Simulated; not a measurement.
# Timings for Cd5Te4I2: PBE, PBE0 and more

Cd5Te4I2 has 11 atoms, and is taken here with a charge of +1 and with spin multiplicity 2. A run at the PBE0-D4/def2-TZVP level (500 basis functions) needed 17 s, on one NVIDIA H100 GPU and 2 threads of an AMD EPYC 7R13 (Zen 3).

Neighbour distances: Cd–I 2.69 Å, Cd–Te 2.61 to 2.91 Å, Cd–Cd 3.36 to 3.56 Å. Single points, computed with an electronic-structure code. Settings: def2-TZVP (500 functions); unrestricted; no search from other starts; density fitting; core potential. Hardware for each run: one NVIDIA H100 GPU and 2 threads of an AMD EPYC 7R13 (Zen 3).

| Method | Energy (hartree) | Wall time | Notes |
| --- | --- | --- | --- |
| PBE-D4 | −2506.56798 | 9.0 s | started from an earlier run |
| B97M-V | −2506.44190 | 14 s | started from an earlier run |
| PBE0-D4 | −2506.62499 | 17 s |  |

No ratio to PBE-D4 is drawn for B97M-V or PBE0-D4, because of different settings or a start from an earlier run.

The PBE0-D4 run was launched with `dft run in.yaml --threads 2 --pin off --events-out ev --progress --plain --max-ram 32768MiB --backend cuda --devices 0, --max-vram 18GiB`.

Each time is the wall time of a single run on a host shared with other jobs, which makes it rough. Other jobs may have used the GPU too. The program was a development build of December 2026, and later builds may differ in speed. Results belong to these settings; their convergence is not shown here.
